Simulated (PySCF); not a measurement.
# What ωB97X-D and PBE0 cost for C7H11FSi

C7H11FSi (SMILES C=CC(F)[SiH]1CC=CC1) has 20 atoms, and is taken here as neutral and with spin multiplicity 1. An NMR calculation at the PBE0/pcSseg-1 level (215 basis functions) needed 70 s in PySCF, on 1 thread of an Arm Neoverse V1. Every run below took under five minutes.

Neighbour distances include: Si–C 1.89 to 1.92 Å, C–F 1.39 Å, C–C 1.33 to 1.51 Å, Si–H 1.49 Å. NMR calculations, run with PySCF 2.14.0 (with in-house routines). Settings: pcSseg-1 (215 functions); density fitting. Each run used 1 thread of an Arm Neoverse V1.

| Method | Mean C shielding (ppm) | Mean H shielding (ppm) | HOMO–LUMO gap (eV) | Wall time | Notes |
| --- | --- | --- | --- | --- | --- |
| PBE0 | 89.6 | 27.16 | 7.05 | 70 s | also field gradients and fields on a grid |
| ωB97X-D | 89.7 | 27.32 | 10.68 | 90 s |  |

No cost ratio is given, since the runs differ in settings.

Each time is the wall time of a single run on a shared host, where other jobs can slow it. Results belong to these settings; their convergence is not shown here.
